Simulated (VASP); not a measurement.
RbSi2 at 2 levels of theory: results, times and hardware

The system is a crystal of composition RbSi2. A run at the r²SCAN-D3(BJ) level (3 atoms, 12×12×8 k mesh) took 19 min in VASP, with 1 MPI rank on an Intel Xeon Platinum 8259CL (Cascade Lake).

Cell: 3 atoms, space group P4/mmm, edges of 4.968, 4.968 and 4.520 Å, angles of 90°, 37.18 Å³ per atom. Single points with forces and stress, computed with VASP 6.6.1. Settings: a 12×12×8 k mesh; no spin polarisation.

Method         Basis                    Gap (eV)  Pressure (GPa)  Wall time  Hardware
PBE-D3(BJ)     PAW (Rb_sv, Si), 520 eV  none      0.0             3.4 min    1 MPI rank, Intel Xeon Platinum 8375C (Ice Lake)
r²SCAN-D3(BJ)  PAW (Rb_sv, Si), 550 eV  none      0.0             19 min     1 MPI rank, Intel Xeon Platinum 8259CL (Cascade Lake)

No cost ratio is given, since the runs differ in hardware and settings. The time of r²SCAN-D3(BJ) includes a first step with PBE, which took 5.3 min.

Each step of the r²SCAN-D3(BJ) run was launched with:
    mpirun -np 1 vasp_std > vasp.out

Each time is the wall time of a single run on a host shared with other jobs, which makes it rough. Results belong to these settings; their convergence is not shown here.
